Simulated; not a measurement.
ZrRu2Ge at 2 levels of theory: results, times and hardware

The system is a crystal of composition ZrRu2Ge. A relaxation of cell and atoms at the r²SCAN level (4 atoms, 12×12×12 k mesh) finished in 41 s, on 1 thread of an AMD EPYC 9R45 (Zen 5).

Starting cell: 4 atoms, space group Fm-3m, edges of 4.443 Å, angles of 60°, 15.51 Å³ per atom. Relaxations of cell and atoms, run with an electronic-structure code. Settings: a 12×12×12 k mesh; no spin polarisation.

Method  Basis        Relaxed volume (Å³/atom)  Gap (eV)  Wall time  Hardware
PBE     PAW, 420 eV  15.50                     none      35 s       1 thread, Arm Neoverse V1
r²SCAN  PAW, 500 eV  15.22                     0.12      41 s       1 thread, AMD EPYC 9R45 (Zen 5)

No cost ratio is given, since the runs differ in hardware and settings.

The r²SCAN run was launched with:
    dft run input.yaml --threads 1 --pin off --max-ram 2560MiB --backend cpu --events-out ev --progress --plain --runs-dir out

Times are wall-clock times, each measured once on a host shared with other jobs, which makes it rough. The times of the program are those of a development build of December 2026. Gaps are read on the k mesh, which can miss the band edges. The results hold for the settings shown, and need not be converged.
